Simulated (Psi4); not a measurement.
# Timings for C2H2FSi: PBE, B2PLYP and more

C2H2FSi (SMILES C#C[SiH-]F) has 6 atoms, and is taken here with a charge of −1 and with spin multiplicity 3, which need not be its ground state. A run at the B2PLYP/6-311+G** level (108 basis functions) took 28 s in Psi4, on 1 thread of an Intel Xeon 6975P-C (Granite Rapids).

Neighbour distances include: Si–F 1.73 Å, Si–C 1.87 Å, C–C 1.21 Å, Si–H 1.52 Å. Single points, run with Psi4 1.11. Settings: 6-311+G** (108 functions); unrestricted.
- PBE (also forces): 37 s on 1 thread of an Intel Xeon Platinum 8488C (Sapphire Rapids); energy −466.37946 hartree
- TPSS (also forces): 78 s on 1 thread of an Intel Xeon Platinum 8488C (Sapphire Rapids); energy −466.76429 hartree
- ωB97M-V: 2.6 min on 1 thread of an Intel Xeon 6975P-C (Granite Rapids); energy −466.63467 hartree
- B2PLYP (8 frozen orbitals; density fitting for correlation): 28 s on 1 thread of an Intel Xeon 6975P-C (Granite Rapids); energy −466.44035 hartree

No ratio to PBE is drawn for TPSS, ωB97M-V or B2PLYP, since the runs differ in hardware or settings. The highest filled level lies above zero in at least one run, where the extra charge is then held only by the finite basis.

The B2PLYP run was launched with `psi4 calc.dat calc.out -n 1`.

Each time is the wall time of a single run on a host shared with other jobs, which makes it rough. The results hold for the settings shown, and need not be converged.
